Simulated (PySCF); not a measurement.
Timings for C4H6Cs: LDA, PBE0 and more

C4H6Cs has 11 atoms, and is taken here with a charge of +1 and with spin multiplicity 1. A run at the PBE0-D3(BJ)/def2-TZVP level (189 basis functions) needed 7.6 s in PySCF, on 1 thread of an Arm Neoverse V2. Every run below took under a minute.

Neighbour distances: Cs–C 3.49 to 3.86 Å, C–C 1.34 to 1.46 Å, C–H 1.09 to 1.10 Å. Single points, computed with PySCF 2.14.0 (with in-house routines). Settings: def2-TZVP (189 functions); density fitting; core potential. Each one ran with 1 thread of an Arm Neoverse V2.

Method       Energy (hartree)  HOMO–LUMO gap (eV)  Wall time
LDA          −174.51291        3.88                12 s
OPBE         −176.06301        3.97                13 s
B97-2        −176.02806        5.49                7.6 s
BHandHLYP    −175.90174        7.27                8.2 s
PBE0-D3(BJ)  −175.86743        5.76                7.6 s

With matching settings and hardware, PBE0-D3(BJ) took about 0.65 times as long as LDA. A ratio under one can come from fewer iterations or a quieter host.

Each time is the wall time of a single run on a shared host, where other jobs can slow it. The results hold for the settings shown, and need not be converged.
